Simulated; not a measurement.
# What PBE and B3LYP cost for Ga2Si4P2H16

Ga2Si4P2H16 has 24 atoms, and is taken here with a charge of −1 and with spin multiplicity 2. A run at the B3LYP-D4/def2-SVP level (252 basis functions) finished in 46 s, on 4 threads of an Arm Neoverse V2, building on an earlier run.

Neighbour distances: Ga–P 2.44 Å, Si–P 2.25 Å, Ga–H 1.56 Å, Si–H 1.49 Å. Single points, computed with an electronic-structure code. Settings: def2-SVP (252 functions); unrestricted; no search from other starts. Each run used 4 threads of an Arm Neoverse V2.

| Method | Energy (hartree) | Wall time | Notes |
| --- | --- | --- | --- |
| PBE-D4 | −5697.47651 | 29 s | started from an earlier run |
| B3LYP-D4 | −5699.25510 | 46 s | started from an earlier run |
| PBE0-D4 | −5697.74923 | 68 s |  |

No ratio to PBE-D4 is drawn for B3LYP-D4 or PBE0-D4, because of different settings or a start from an earlier run. The highest filled level lies above zero in at least one run, where the extra charge is then held only by the finite basis.

The B3LYP-D4 run was launched with `dft run in.yaml --threads 4 --pin off --events-out ev --progress --plain --max-ram 6963MiB`.

Times are wall-clock times, each measured once on a host shared with other jobs, which makes it rough. The program was a development build of December 2026, and later builds may differ in speed. Results belong to these settings; their convergence is not shown here.
